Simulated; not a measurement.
# What r²SCAN and PBE0 cost for C3H7Na

C3H7Na (SMILES CC[CH2][Na]) has 11 atoms, and is taken here as neutral and with spin multiplicity 3, which need not be its ground state. A run at the PBE0/def2-TZVPD level (209 basis functions) finished in 15 s, on 1 thread of an Arm Neoverse V2. Every run below took under a minute.

Neighbour distances: Na–C 2.34 Å, C–C 1.53 Å, C–H 1.10 to 1.11 Å. Single point, run with an electronic-structure code. Settings: def2-TZVPD (209 functions); unrestricted. PBE0 took 15 s on 1 thread of an Arm Neoverse V2. Result: energy −280.51088 hartree.

Another geometry was used too. Neighbour distances: Na–C 2.33 Å, C–C 1.52 Å, C–H 1.09 to 1.10 Å. Single point, computed with an electronic-structure code. Settings: def2-SVP (92 functions); unrestricted; no search from other starts. r²SCAN-D4 took 5.4 s on 1 thread of an Arm Neoverse V2. Result: energy −280.46056 hartree.

The PBE0/def2-TZVPD run was launched with `dft run input.yaml --threads 1 --pin off --max-ram 2610MiB --events-out events.jsonl --progress --plain --runs-dir runs`.

Times are wall-clock times, each measured once on a shared host, where other jobs can slow it. The program was a development build of December 2026, and later builds may differ in speed. Unless noted, its times include a search for a lower state from other starts. The results hold for the settings shown, and need not be converged.
